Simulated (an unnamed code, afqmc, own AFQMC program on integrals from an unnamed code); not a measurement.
# CB: results and run times by method

CB has 2 atoms, and is taken here as neutral and with spin multiplicity 2. A run at the full CI/cc-pVDZ level (28 basis functions) needed 2.4 min in the unnamed code, on 1 thread of an Arm Neoverse V2.

Neighbour distances: B–C 1.19 Å. The geometry need not be a minimum. Single points, computed with the unnamed code. Settings: cc-pVDZ (28 functions). Each run used 1 thread of an Arm Neoverse V2.

| Method | Energy (hartree) | Correlation energy (hartree) | Wall time | Notes |
| --- | --- | --- | --- | --- |
| PBE | −62.49491 | – | 2.9 s | unrestricted |
| r²SCAN | −62.55746 | – | 3.9 s | unrestricted |
| HF | −62.25933 | – | 0.62 s | unrestricted |
| B3LYP | −62.59334 | – | 3.5 s | unrestricted |
| PBE0 | −62.50636 | – | 2.8 s | unrestricted |
| ωB97M-V | −62.56044 | – | 12 s | unrestricted |
| B2PLYP | −62.51916 | – | 2.1 s | 2 frozen orbitals; unrestricted |
| MP2 | −62.29453 | −0.13088 | 0.39 s | 2 frozen orbitals; restricted open-shell |
| RPA@PBE | −62.48307 | −0.25124 | 2.9 s | 2 frozen orbitals; unrestricted |
| SC-NEVPT2(3,3) | −62.37081 | – | 1.1 s | frozen core; restricted open-shell |
| CCSD(T) | −62.40154 | −0.14221 | 1.3 s | 2 frozen orbitals; unrestricted |
| CCSDT(Q) | −62.40632 | −0.14699 | 5.5 s | 2 frozen orbitals; unrestricted |
| full CI | −62.40700 | – | 2.4 min | 2 frozen orbitals; restricted open-shell |

No ratio to PBE is drawn for the higher levels, because of different settings or searches for a lower state. ⟨S²⟩ of the unrestricted determinant reaches 1.86, against 0.75 for a pure spin state. CCSDT(Q) lies 4.78 millihartree below CCSD(T). The T1 diagnostic reaches 0.086, so coupled cluster is less dependable here than usual.

Another geometry was used too. No bond of normal length joins B and C, which come within 2.08 Å. The geometry need not be a minimum. Single point, computed with afqmc (an in-house AFQMC program). Settings: 6-31G (18 functions); restricted open-shell; 7 correlated electrons; integrals made beforehand. AFQMC/CISD (phaseless, with the CISD trial state; statistical error 0.13 millihartree) result: energy −62.32277 hartree.

The geometry is the same as just above. Single points, run with the unnamed code. Settings: 6-31G (18 functions).

| Method | Energy (hartree) | Correlation energy (hartree) | Wall time | Hardware | Notes |
| --- | --- | --- | --- | --- | --- |
| PBE | −62.48210 | – | 2.3 s | 1 thread, AMD EPYC 7R13 (Zen 3) | unrestricted |
| CCSDTQ | −62.32483 | −0.13108 | 31 s | 1 × NVIDIA H100 + 1 thread, AMD EPYC 7R13 (Zen 3) | 2 frozen orbitals; restricted open-shell |
| full CI | −62.32488 | – | 9.0 s | 1 × NVIDIA H100 + 1 thread, AMD EPYC 7R13 (Zen 3) | 2 frozen orbitals; restricted open-shell |

No ratio to PBE is drawn for CCSDTQ or full CI, since the runs differ in hardware and settings. ⟨S²⟩ of the unrestricted determinant reaches 1.75, against 0.75 for a pure spin state. A busy host probably lengthened the runs of CCSDTQ and full CI.

The full CI/cc-pVDZ run was launched with `dft run in.yaml --threads 1 --pin off --events-out ev --progress --plain --max-ram 2393MiB`.

Times are wall-clock times, each measured once on a shared host, where other jobs can slow it. Other jobs may have used the GPU too. The unnamed code was a development build of December 2026, and later builds may differ in speed. Unless noted, its times include a search for a lower state from other starts. The results hold for the settings shown, and need not be converged.
